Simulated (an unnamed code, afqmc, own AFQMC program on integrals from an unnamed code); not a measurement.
# Timings for MoNH3: PBE, CCSDT(Q) and more

MoNH3 has 5 atoms, and is taken here as neutral and with spin multiplicity 7, which need not be its ground state. A run at the CCSDT(Q)/def2-SVP level (60 basis functions) took 24 s in the unnamed code, on one NVIDIA H100 GPU and 2 threads of an AMD EPYC 7R13 (Zen 3).

Neighbour distances: Mo–N 2.15 Å, N–H 1.02 Å. Single points, run with the unnamed code. Settings: def2-SVP (60 functions); unrestricted; core potential.

| Method | Energy (hartree) | Correlation energy (hartree) | Wall time | Hardware | Notes |
| --- | --- | --- | --- | --- | --- |
| PBE | −124.53734 | – | 4.0 s | 1 thread, AMD EPYC 7R13 (Zen 3) |  |
| r²SCAN | −124.60467 | – | 11 s | 1 thread, AMD EPYC 7R13 (Zen 3) |  |
| HF | −123.67859 | – | 0.79 s | 1 thread, AMD EPYC 7R13 (Zen 3) |  |
| B3LYP | −124.60918 | – | 2.3 s | 1 thread, AMD EPYC 7R13 (Zen 3) |  |
| PBE0 | −124.52372 | – | 2.5 s | 1 thread, AMD EPYC 7R13 (Zen 3) |  |
| ωB97M-V | −124.46677 | – | 11 s | 1 thread, AMD EPYC 7R13 (Zen 3) |  |
| B2PLYP | −124.33751 | – | 2.7 s | 1 thread, AMD EPYC 7R13 (Zen 3) | 5 frozen orbitals |
| RPA@PBE | −124.09938 | −0.44086 | 8.0 s | 1 thread, AMD EPYC 7R13 (Zen 3) | 5 frozen orbitals |
| CCSD(T) | −123.95800 | −0.27940 | 7.0 s | 1 thread, AMD EPYC 7R13 (Zen 3) | 5 frozen orbitals |
| CCSDT(Q) | −123.95887 | −0.28027 | 24 s | 1 × NVIDIA H100 + 2 threads, AMD EPYC 7R13 (Zen 3) | 5 frozen orbitals |

No ratio to PBE is drawn for the higher levels, because of different hardware or searches for a lower state. CCSDT(Q) lies 0.87 millihartree below CCSD(T).

Another geometry was used too. Neighbour distances: Mo–N 2.61 Å, N–H 1.01 Å. Single point, computed with afqmc (an in-house AFQMC program). Settings: def2-SVP (60 functions); unrestricted; 14 correlated electrons; integrals made beforehand. AFQMC/HF (phaseless, with the HF trial state; statistical error 0.95 millihartree) result: energy −123.97607 hartree.

The CCSDT(Q) run was launched with `dft run in.yaml --threads 2 --pin off --events-out ev --progress --plain --max-ram 24576MiB --backend cuda --devices 0, --max-vram 18GiB`.

Each time is the wall time of a single run on a shared host, where other jobs can slow it. Other jobs may have used the GPU too. The times of the unnamed code are those of a development build of December 2026. Unless noted, its times include a search for a lower state from other starts. Results belong to these settings; their convergence is not shown here.
